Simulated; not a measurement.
# What PBE and r²SCAN cost for NaMnCl3

The system is a crystal of composition NaMnCl3. A run at the r²SCAN level (10 atoms, 6×6×6 k mesh) finished in 3.7 min, on 1 thread of an Arm Neoverse V1.

Starting cell: 10 atoms, space group P6_3/mmc, edges of 6.881, 6.881 and 5.779 Å, angles of 90°, 90° and 120°, 23.70 Å³ per atom. Relaxation of cell and atoms, run with an electronic-structure code. Further output: populations. Settings: plane waves to 420 eV with PAW; a 2×2×2 k mesh; spin-polarised. PBE took 39 s on 1 thread of an Arm Neoverse V1. Result: relaxed volume 25.98 Å³/atom, gap 1.10 eV, net moment 10.00 μB.

Another cell: 10 atoms, space group P6_3/mmc, edges of 6.920, 6.920 and 6.219 Å, angles of 90°, 90° and 120°, 25.80 Å³ per atom. Single point with forces, stress and populations, computed with an electronic-structure code. Settings: plane waves to 500 eV with PAW; a 6×6×6 k mesh; spin-polarised. r²SCAN took 3.7 min on 1 thread of an Arm Neoverse V1. Result: gap 2.24 eV, pressure −0.6 GPa, largest force 0.034 eV/Å, net moment 10.00 μB.

The r²SCAN run was launched with `dft run input.yaml --threads 1 --pin off --max-ram 2560MiB --backend cpu --events-out ev --progress --plain --runs-dir out`.

Each time is the wall time of a single run on a host shared with other jobs, which makes it rough. The program was a development build of December 2026, and later builds may differ in speed. With spin, its times can include a search for a lower state. Gaps are read on the k mesh, which can miss the band edges. Some runs may not have reached the lowest state. Results belong to these settings; their convergence is not shown here.
